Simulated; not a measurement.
C2H6InN: results and run times by method

C2H6InN (SMILES CC#[N+][InH3-]) has 10 atoms, and is taken here as neutral and with spin multiplicity 1. A run at the CCSD(T)/def2-TZVPP level (227 basis functions) took 96 s, on 4 threads of an Arm Neoverse V2. Every run below took under five minutes.

Neighbour distances include: In–N 2.41 Å, C–N 1.14 Å, C–C 1.44 Å, In–H 1.73 Å. Single points, computed with an electronic-structure code. Settings: core potential. Each run used 4 threads of an Arm Neoverse V2.

Method     Basis                       Energy (hartree)  Correlation energy (hartree)  HOMO–LUMO gap (eV)  Dipole (D)  Wall time  Notes
BLYP-D4    def2-TZVPP (227 functions)  −324.63039        –                             4.58                –           1.4 s
revPBE-D4  def2-TZVPP (227 functions)  −324.74514        –                             4.61                –           1.4 s
B97M-V     def2-TZVPP (227 functions)  −324.72095        –                             5.25                –           6.0 s
r²SCAN-D4  def2-TZVPP (227 functions)  −324.70620        –                             5.10                7.34        2.8 s      also forces
HSE06-D4   def2-TZVPP (227 functions)  −324.54287        –                             6.03                –           2.0 s
LC-ωPBE    def2-TZVPP (227 functions)  −324.65816        –                             11.53               –           1.7 s
PBE0-D4    def2-TZVPP (227 functions)  −324.55284        –                             6.82                –           1.8 s
B2PLYP     def2-TZVPP (227 functions)  −324.38721        –                             –                   –           3.3 s      7 frozen orbitals
MP2        def2-QZVPP (433 functions)  −323.96203        −1.04584                      –                   –           12 s       7 frozen orbitals
RPA@PBE    def2-TZVPP (227 functions)  −324.15972        −1.30526                      –                   –           3.8 s      7 frozen orbitals
CCSD(T)    def2-TZVPP (227 functions)  −323.79157        −0.88265                      –                   –           96 s       7 frozen orbitals

On like hardware and at like settings, B2PLYP/def2-TZVPP took about 2.4 times as long as BLYP-D4/def2-TZVPP, RPA@PBE/def2-TZVPP about 2.7 times and CCSD(T)/def2-TZVPP about 69 times. No ratio to BLYP-D4/def2-TZVPP is drawn for r²SCAN-D4/def2-TZVPP or MP2/def2-QZVPP, since the runs differ in settings.

The CCSD(T)/def2-TZVPP run was launched with:
    dft run in.yaml --threads 4 --pin off --events-out ev --progress --plain --max-ram 10444MiB

Each time is the wall time of a single run on a host shared with other jobs, which makes it rough. The times of the program are those of a development build of December 2026. Unless noted, its times include a search for a lower state from other starts. The results hold for the settings shown, and need not be converged.
